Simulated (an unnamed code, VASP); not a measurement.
# How long does r²SCAN take for SrSnTe3?

The system is a crystal of composition SrSnTe3. A relaxation of cell and atoms at the r²SCAN+rVV10 level (10 atoms, 4×4×4 k mesh) finished in 2.9 min in the unnamed code, on 4 threads of an Arm Neoverse V1.

Starting cell: 10 atoms, space group R-3, edges of 8.396 Å, angles of 54.6°, 36.58 Å³ per atom. Relaxation of cell and atoms, run with the unnamed code. Settings: plane waves to 500 eV with PAW; a 4×4×4 k mesh; no spin polarisation. r²SCAN+rVV10 took 2.9 min on 4 threads of an Arm Neoverse V1. Result: relaxed volume 37.14 Å³/atom, gap 0.51 eV.

Starting cell: 10 atoms, space group R-3, edges of 8.679 Å, angles of 53°, 38.68 Å³ per atom. Relaxation of cell and atoms, run with VASP 6.6.1. Settings: plane waves to 500 eV with PAW (Sn_d, Sr_sv, Te); a 4×4×4 k mesh; no spin polarisation; PBEsol. Result: relaxed volume 36.60 Å³/atom, gap 0.10 eV.

The r²SCAN+rVV10 run was launched with `dft run input.yaml --threads 4 --pin off --max-ram 4608MiB --backend cpu --events-out ev --progress --plain --runs-dir out`.

Times are wall-clock times, each measured once on a shared host, where other jobs can slow it. The times of the unnamed code are those of a development build of December 2026. Gaps are read on the k mesh, which can miss the band edges. Results belong to these settings; their convergence is not shown here.
